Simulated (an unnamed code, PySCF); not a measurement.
# C4H10O2S: results and run times by method

C4H10O2S (SMILES CCS(=O)COC) has 17 atoms, and is taken here as neutral and with spin multiplicity 1.

Neighbour distances include: S–O 1.47 Å, C–S 1.86 to 1.89 Å, C–O 1.39 to 1.41 Å, C–C 1.51 Å. Single points, computed with the unnamed code. Each one ran with 4 threads of an Arm Neoverse V2.
- r²SCAN-D4 (def2-SVP, 152 functions; no search from other starts): 1.9 s; energy −706.45638 hartree
- HF (STO-3G, 49 functions): 0.18 s; energy −696.13283 hartree

No ratio is drawn from the two times, since the runs differ in settings.

Another geometry was used too. Neighbour distances include: S–O 1.47 Å, C–S 1.86 to 1.90 Å, C–O 1.38 to 1.42 Å, C–C 1.51 Å. NMR calculation, run with PySCF 2.14.0 (with in-house routines). Settings: aug-cc-pVDZ (255 functions); density fitting; continuum solvent, dimethylsulfoxide; PBE0. Result: mean C shielding 145.5 ppm, mean H shielding 28.37 ppm, HOMO–LUMO gap 6.46 eV.

The r²SCAN-D4/def2-SVP run was launched with `dft run input.yaml --threads 4 --pin off --max-ram 7830MiB --events-out events.jsonl --progress --plain --runs-dir runs`.

Times are wall-clock times, each measured once on a shared host, where other jobs can slow it. The unnamed code was a development build of December 2026, and later builds may differ in speed. Unless noted, its times include a search for a lower state from other starts. Results belong to these settings; their convergence is not shown here.
